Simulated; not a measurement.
# C2H3NO2: results and run times by method

C2H3NO2 (SMILES N#COCO) has 8 atoms, and is taken here as neutral and with spin multiplicity 1. A run at the CCSD(T)/def2-TZVPP level (197 basis functions) needed 1.9 min, on 2 threads of an Arm Neoverse V1.

Neighbour distances: C–O 1.28 to 1.47 Å, C–N 1.16 Å, O–H 0.96 Å, C–H 1.09 Å. Single points, run with an electronic-structure code. Hardware for each run: 2 threads of an Arm Neoverse V1.

| Method | Basis | Energy (hartree) | Correlation energy (hartree) | HOMO–LUMO gap (eV) | Dipole (D) | Wall time | Notes |
| --- | --- | --- | --- | --- | --- | --- | --- |
| LDA | def2-TZVPP (197 functions) | −281.06530 | – | 6.58 | – | 1.3 s |  |
| revPBE-D4 | def2-TZVPP (197 functions) | −283.22108 | – | 6.48 | – | 2.3 s |  |
| B97M-V | def2-TZVPP (197 functions) | −283.22978 | – | 7.13 | – | 10 s |  |
| r²SCAN-D4 | def2-TZVPP (197 functions) | −283.13786 | – | 7.48 | 4.32 | 5.0 s | also forces |
| HSE06-D4 | def2-TZVPP (197 functions) | −282.95987 | – | 8.10 | – | 3.6 s |  |
| PBE0-D4 | def2-TZVPP (197 functions) | −282.97344 | – | 8.88 | – | 3.3 s |  |
| r²SCAN0-D4 | def2-TZVPP (197 functions) | −283.09286 | – | 9.60 | – | 6.0 s |  |
| PBE-QIDH | def2-TZVPP (197 functions) | −282.92633 | – | – | – | 6.5 s | 5 frozen orbitals |
| MP2 | def2-QZVPP (375 functions) | −282.79109 | −1.04477 | – | – | 22 s | 5 frozen orbitals |
| RPA@PBE | def2-TZVPP (197 functions) | −283.17298 | −1.49656 | – | – | 6.5 s | 5 frozen orbitals |
| CCSD(T) | def2-TZVPP (197 functions) | −282.76063 | −1.02666 | – | – | 1.9 min | 5 frozen orbitals |

On like hardware and at like settings, PBE-QIDH/def2-TZVPP took about 5.0 times as long as LDA/def2-TZVPP, RPA@PBE/def2-TZVPP about 5.0 times and CCSD(T)/def2-TZVPP about 89 times. No ratio to LDA/def2-TZVPP is drawn for r²SCAN-D4/def2-TZVPP or MP2/def2-QZVPP, since the runs differ in settings.

The CCSD(T)/def2-TZVPP run was launched with `dft run in.yaml --threads 2 --pin off --events-out ev --progress --plain --max-ram 4352MiB`.

Each time is the wall time of a single run on a shared host, where other jobs can slow it. The times of the program are those of a development build of December 2026. Unless noted, its times include a search for a lower state from other starts. Results belong to these settings; their convergence is not shown here.
